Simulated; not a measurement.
# C5H6Cl2O2 at 2 levels of theory: results, times and hardware

C5H6Cl2O2 (SMILES C=CC(Cl)(Cl)CC(=O)O) has 15 atoms, and is taken here as neutral and with spin multiplicity 1. A run at the r²SCAN-D4/def2-SVP level (164 basis functions) took 2.8 s, on 4 threads of an Arm Neoverse V1.

Neighbour distances include: C–Cl 1.78 to 1.81 Å, C–O 1.20 to 1.34 Å, C–C 1.32 to 1.53 Å, O–H 0.97 Å. Single points, run with an electronic-structure code. Hardware for each run: 4 threads of an Arm Neoverse V1.

| Method | Basis | Energy (hartree) | Wall time | Notes |
| --- | --- | --- | --- | --- |
| r²SCAN-D4 | def2-SVP (164 functions) | −1264.19531 | 2.8 s | no search from other starts |
| HF | STO-3G (59 functions) | −1247.30383 | 0.32 s |  |

No cost ratio is given, since the runs differ in settings.

The r²SCAN-D4/def2-SVP run was launched with `dft run input.yaml --threads 4 --pin off --max-ram 7830MiB --events-out events.jsonl --progress --plain --runs-dir runs`.

Each time is the wall time of a single run on a host shared with other jobs, which makes it rough. The program was a development build of December 2026, and later builds may differ in speed. Unless noted, its times include a search for a lower state from other starts. Results belong to these settings; their convergence is not shown here.
